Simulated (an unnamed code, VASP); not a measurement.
# WBr2 at 2 levels of theory: results, times and hardware

The system is a crystal of composition WBr2. A run at the r²SCAN level (6 atoms, 4×4×7 k mesh) needed 9.0 min in VASP, with 1 MPI rank on an Intel Xeon Platinum 8481C (Sapphire Rapids).

Starting cell: 6 atoms, space group P4_2/mnm, edges of 6.577, 6.577 and 3.749 Å, angles of 90°, 27.03 Å³ per atom. Relaxation of cell and atoms, run with the unnamed code. Further output: DOS, Bader charges, populations and fields on a grid. Settings: plane waves to 420 eV with PAW; a 5×5×9 k mesh; no spin polarisation; started from an earlier run; PBEsol. Result: relaxed volume 22.15 Å³/atom, no gap.

Another cell: 6 atoms, space group P4_2/mnm, edges of 6.544, 6.544 and 3.730 Å, angles of 90°, 26.63 Å³ per atom. Single point with forces and stress, computed with VASP 6.6.1. Settings: plane waves to 550 eV with PAW (Br, W_sv); a 4×4×7 k mesh; no spin polarisation. r²SCAN took 9.0 min with 1 MPI rank on an Intel Xeon Platinum 8481C (Sapphire Rapids). Result: no gap, pressure −7.7 GPa, largest force 0.465 eV/Å.

The time of r²SCAN includes a first step with PBE, which took 2.7 min.

Each step of the r²SCAN run was launched with `mpirun -np 1 vasp_std > vasp.out`.

Times are wall-clock times, each measured once on a shared host, where other jobs can slow it. The results hold for the settings shown, and need not be converged.
